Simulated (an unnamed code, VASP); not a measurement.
What G₀W₀@r²SCAN cost for NaLaS2

The system is a crystal of composition NaLaS2. A run at the G₀W₀@r²SCAN level (4 atoms, 2×2×2 k mesh) finished in 10 min in VASP, with 1 MPI rank on an Intel Xeon Platinum 8488C (Sapphire Rapids).

Cell: 4 atoms, space group R-3m, edges of 7.051 Å, angles of 34.9°, 25.56 Å³ per atom. Single points, run with VASP 6.6.1. Settings: no spin polarisation.

Method       Basis                                k mesh  Gap (eV)  Pressure (GPa)  Largest force (eV/Å)  Wall time  Hardware                                                 Notes
r²SCAN       PAW (La, Na_pv, S), 520 eV           6×6×6   2.93      −0.2            0.003                 15 min     1 MPI rank, Intel Xeon Platinum 8488C (Sapphire Rapids)  also forces and stress
HSE06        PAW (La, Na_pv, S), 400 eV           4×4×4   3.43      −0.4            0.102                 78 min     1 MPI rank, AMD EPYC 7R13 (Zen 3)                        also forces and stress
G₀W₀@r²SCAN  PAW (La_GW, Na_sv_GW, S_GW), 500 eV  2×2×2   3.76      –               –                     10 min     1 MPI rank, Intel Xeon Platinum 8488C (Sapphire Rapids)  151 bands; screening to 200 eV; PRECFOCK = Fast

No ratio to r²SCAN is drawn for HSE06 or G₀W₀@r²SCAN, since the runs differ in hardware or settings. The 3.76 eV of G₀W₀@r²SCAN is a quasiparticle gap; its starting point has 2.95 eV. The times of r²SCAN and HSE06 include a first step with PBE, which took 4.1 min and 49 s. Of the 10 min for G₀W₀@r²SCAN, the GW step itself took 3.0 min.

Starting cell: 4 atoms, space group R-3m, edges of 7.095 Å, angles of 34.7°, 25.84 Å³ per atom. Relaxations of cell and atoms, computed with the unnamed code. Settings: a 6×6×6 k mesh; no spin polarisation. Hardware for each run: 2 threads of an Arm Neoverse V2.

Method  Basis        Relaxed volume (Å³/atom)  Gap (eV)  Notes
PBEsol  PAW, 420 eV  24.80                     2.47
r²SCAN  PAW, 500 eV  25.56                     2.93      also fields on a grid

Each step of the G₀W₀@r²SCAN run was launched with:
    mpirun -np 1 vasp_std > vasp.out

Each time is the wall time of a single run on a shared host, where other jobs can slow it. The unnamed code was a development build of December 2026. Gaps are read on the k mesh, which can miss the band edges. The 2×2×2 mesh is coarse, and a denser one would cost more. The results hold for the settings shown, and need not be converged.
